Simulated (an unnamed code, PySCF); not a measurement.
# The cost of calculations on C5H7NO

C5H7NO (SMILES COC1CC1C#N) has 14 atoms, and is taken here as neutral and with spin multiplicity 1. A run at the CCSD(T)/def2-SVP level (133 basis functions) finished in 42 s in the unnamed code, on 2 threads of an Arm Neoverse V1.

Neighbour distances: C–O 1.38 to 1.41 Å, C–N 1.16 Å, C–C 1.44 to 1.53 Å, C–H 1.09 to 1.11 Å. Single points, run with the unnamed code. Hardware for each run: 2 threads of an Arm Neoverse V1.

| Method | Basis | Energy (hartree) | Correlation energy (hartree) | Wall time | Notes |
| --- | --- | --- | --- | --- | --- |
| MP2 | def2-TZVPP (315 functions) | −324.03147 | −1.23881 | 14 s | 7 frozen orbitals |
| CCSD(T) | def2-SVP (133 functions) | −323.52087 | −1.09619 | 42 s | 7 frozen orbitals |

No ratio is drawn from the two times, since the runs differ in settings.

Another geometry was used too. Neighbour distances: C–O 1.38 to 1.41 Å, C–N 1.15 Å, C–C 1.42 to 1.53 Å, C–H 1.08 to 1.10 Å. NMR calculation with fields on a grid, run with PySCF 2.14.0 (with in-house routines). Settings: def2-SVP (133 functions); density fitting; B97-2. Result: mean C shielding 145.6 ppm, mean H shielding 29.60 ppm, HOMO–LUMO gap 8.25 eV.

Neighbour distances: C–O 1.38 to 1.41 Å, C–N 1.15 Å, C–C 1.42 to 1.53 Å, C–H 1.08 to 1.10 Å. Single point, computed with the unnamed code. Settings: def2-SVP (133 functions); no search from other starts. r²SCAN-D4 took 3.3 s on 2 threads of an Arm Neoverse V1. Result: energy −324.22369 hartree, HOMO–LUMO gap 6.49 eV.

The CCSD(T)/def2-SVP run was launched with `dft run input.yaml --threads 2 --pin off --max-ram 5220MiB --events-out events.jsonl --progress --plain --runs-dir runs`.

Times are wall-clock times, each measured once on a shared host, where other jobs can slow it. The times of the unnamed code are those of a development build of December 2026. Unless noted, its times include a search for a lower state from other starts. The results hold for the settings shown, and need not be converged.
